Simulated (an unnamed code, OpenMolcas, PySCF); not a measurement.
# What PBE and CCSD(T) cost for C2Br4

C2Br4 (SMILES BrC(Br)=C(Br)Br) has 6 atoms, and is taken here as neutral and with spin multiplicity 1. A run at the CCSD(T)/def2-TZVPP level (254 basis functions) took 17 s in the unnamed code, on one NVIDIA H100 GPU and 2 threads of an AMD EPYC 7R13 (Zen 3).

Neighbour distances: C–Br 1.87 Å, C–C 1.34 Å. Single points, computed with the unnamed code.

| Method | Basis | Energy (hartree) | Correlation energy (hartree) | HOMO–LUMO gap (eV) | Wall time | Hardware | Notes |
| --- | --- | --- | --- | --- | --- | --- | --- |
| LDA | def2-TZVPP (254 functions) | −10357.92413 | – | 3.91 | 4.4 s | 2 threads, AMD EPYC 7R13 (Zen 3) |  |
| revPBE-D4 | def2-TZVPP (254 functions) | −10371.95107 | – | 4.03 | 6.0 s | 2 threads, AMD EPYC 7R13 (Zen 3) |  |
| B97M-V | def2-TZVPP (254 functions) | −10370.97585 | – | 4.60 | 26 s | 2 threads, AMD EPYC 7R13 (Zen 3) |  |
| r²SCAN-D4 | def2-TZVPP (254 functions) | −10372.72346 | – | 4.43 | 14 s | 2 threads, AMD EPYC 7R13 (Zen 3) | also forces |
| HSE06-D4 | def2-TZVPP (254 functions) | −10371.56722 | – | 5.29 | 16 s | 2 threads, AMD EPYC 7R13 (Zen 3) |  |
| LC-ωPBE | def2-TZVPP (254 functions) | −10371.33445 | – | 10.73 | 9.1 s | 2 threads, AMD EPYC 7R13 (Zen 3) |  |
| PBE0-D4 | def2-TZVPP (254 functions) | −10371.55328 | – | 6.05 | 16 s | 2 threads, AMD EPYC 7R13 (Zen 3) |  |
| B2PLYP | def2-TZVPP (254 functions) | −10371.22591 | – | – | 23 s | 2 threads, AMD EPYC 7R13 (Zen 3) | 38 frozen orbitals |
| MP2 | def2-QZVPP (470 functions) | −10368.28315 | −2.71954 | – | 12 s | 1 × NVIDIA H100 + 2 threads, AMD EPYC 7R13 (Zen 3) | 38 frozen orbitals |
| RPA@PBE | def2-TZVPP (254 functions) | −10367.37308 | −2.09518 | – | 14 s | 2 threads, AMD EPYC 7R13 (Zen 3) | 38 frozen orbitals |
| CCSD(T) | def2-TZVPP (254 functions) | −10366.85788 | −1.49484 | – | 17 s | 1 × NVIDIA H100 + 2 threads, AMD EPYC 7R13 (Zen 3) | 38 frozen orbitals |

On like hardware and at like settings, PBE0-D4/def2-TZVPP took about 0.63 times as long as B97M-V/def2-TZVPP, and B2PLYP/def2-TZVPP about 0.88 times. A ratio under one can come from fewer iterations or a quieter host. No ratio to B97M-V/def2-TZVPP is drawn for MP2/def2-QZVPP, RPA@PBE/def2-TZVPP or CCSD(T)/def2-TZVPP, because of different hardware or settings or possibly different loads on the hosts. A busy host probably lengthened the run of CCSD(T)/def2-TZVPP.

Neighbour distances: C–Br 1.87 Å, C–C 1.34 Å. Single points, computed with PySCF 2.14.0. Settings: def2-SVP (156 functions). Each one ran with 1 thread of an Intel Xeon at 2.7 GHz.

| Method | Energy (hartree) | HOMO–LUMO gap (eV) |
| --- | --- | --- |
| PBE | −10369.85820 | 4.01 |
| r²SCAN | −10371.41513 | 4.42 |
| PBE0 | −10370.20900 | 6.08 |

Another geometry was used too. Neighbour distances: C–Br 1.88 Å, C–C 1.34 Å. Single points, run with OpenMolcas 26.06. Each run used 1 thread of an Arm Neoverse V2.

| Method | Basis | Energy (hartree) | Correlation energy (hartree) | HOMO–LUMO gap (eV) | Notes |
| --- | --- | --- | --- | --- | --- |
| BPBE | 6-311G** (212 functions) | −10372.79279 | – | 3.90 | RICD fitting; also forces |
| MP2 | 6-31G (126 functions) | −10364.78517 | −0.96575 | – | 19 frozen orbitals |

The CCSD(T)/def2-TZVPP run was launched with `dft run in.yaml --threads 2 --pin off --events-out ev --progress --plain --max-ram 32768MiB --backend cuda --devices 0, --max-vram 18GiB`.

Each time is the wall time of a single run on a shared host, where other jobs can slow it. Other jobs may have used the GPU too. The unnamed code was a development build of December 2026, and later builds may differ in speed. Unless noted, its times include a search for a lower state from other starts. The results hold for the settings shown, and need not be converged.
